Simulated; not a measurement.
# Timings for Cu3Al: PBE and r²SCAN

The system is a crystal of composition Cu3Al. A run at the r²SCAN level (4 atoms, 18×18×18 k mesh) took 6.3 min, on 1 thread of an Arm Neoverse V1. Every run below took under ten minutes.

Cell: 4 atoms, space group R-3m, edges of 4.829 Å, angles of 116.9°, 12.68 Å³ per atom. Single points with forces and stress, computed with an electronic-structure code. Settings: no spin polarisation. Hardware for each run: 1 thread of an Arm Neoverse V1.
- PBE (plane waves to 420 eV with PAW; 6×6×6 mesh): 4.6 s; no gap, pressure 0.0 GPa
- r²SCAN (plane waves to 500 eV with PAW; 18×18×18 mesh; also bands on a path, DOS, Bader charges, populations and fields on a grid): 6.3 min; no gap, pressure −5.1 GPa

No cost ratio is given, since the runs differ in settings.

The r²SCAN run was launched with `dft run input.yaml --threads 1 --pin off --max-ram 3072MiB --backend cpu --events-out ev --progress --plain --runs-dir out`.

Each time is the wall time of a single run on a host shared with other jobs, which makes it rough. The program was a development build of December 2026, and later builds may differ in speed. Results belong to these settings; their convergence is not shown here.
